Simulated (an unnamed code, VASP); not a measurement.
# CsSi2Sb3 at 2 levels of theory: results, times and hardware

The system is a crystal of composition CsSi2Sb3. A relaxation of cell and atoms at the r²SCAN+rVV10 level (6 atoms, 4×4×6 k mesh) needed 11 min in the unnamed code, on 2 threads of an Intel Xeon at 2.5 GHz (Skylake/Cascade Lake).

Starting cell: 6 atoms, space group Cmmm, edges of 6.565, 6.565 and 4.683 Å, angles of 90°, 90° and 124°, 27.87 Å³ per atom. Relaxation of cell and atoms, run with the unnamed code. Settings: plane waves to 500 eV with PAW; a 4×4×6 k mesh; no spin polarisation. r²SCAN+rVV10 took 11 min on 2 threads of an Intel Xeon at 2.5 GHz (Skylake/Cascade Lake). Result: relaxed volume 29.75 Å³/atom, no gap.

The cell is the same as at the start above. Single point with forces and stress, run with VASP 6.6.1. Settings: plane waves to 500 eV with PAW (Cs_sv, Sb, Si); a 4×4×4 k mesh; no spin polarisation; PBEsol, with 1 MPI rank on an Intel Xeon. Result: no gap, pressure 0.1 GPa, largest force 0.010 eV/Å.

The r²SCAN+rVV10 run was launched with `dft run input.yaml --threads 2 --pin off --max-ram 2211MiB --backend cpu --events-out ev --progress --plain --runs-dir out`.

Times are wall-clock times, each measured once on a shared host, where other jobs can slow it. The unnamed code was a development build of December 2026, and later builds may differ in speed. Results belong to these settings; their convergence is not shown here.
